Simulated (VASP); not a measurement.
# The cost of calculations on ZnSeO4

The system is a crystal of composition ZnSeO4. A run at the r²SCAN level (6 atoms, 6×6×6 k mesh) needed 3.2 min in VASP, with 1 MPI rank on an AMD EPYC 7R13 (Zen 3). Every run below took under five minutes.

Cell: 6 atoms, space group F-43m, edges of 5.211 Å, angles of 60°, 16.67 Å³ per atom. Single points with forces and stress, run with VASP 6.6.1. Settings: plane waves to 520 eV with PAW (O, Se, Zn); a 6×6×6 k mesh; no spin polarisation.

| Method | Gap (eV) | Pressure (GPa) | Largest force (eV/Å) | Wall time | Hardware | Notes |
| --- | --- | --- | --- | --- | --- | --- |
| PBEsol | 4.55 | 47.3 | 0.089 | 37 s | 1 MPI rank, Intel Xeon Platinum 8488C (Sapphire Rapids) | also fields on a grid |
| r²SCAN | 4.97 | 47.2 | 0.771 | 3.2 min | 1 MPI rank, AMD EPYC 7R13 (Zen 3) |  |

No cost ratio is given, since the runs differ in hardware and settings. The gap is 0.42 eV wider with r²SCAN than with PBEsol. The time of r²SCAN includes a first step with PBE, which took 47 s. A busy host probably lengthened the run of r²SCAN.

Each step of the r²SCAN run was launched with `mpirun -np 1 vasp_std > vasp.out`.

Each time is the wall time of a single run on a host shared with other jobs, which makes it rough. Gaps are read on the k mesh, which can miss the band edges. The results hold for the settings shown, and need not be converged.
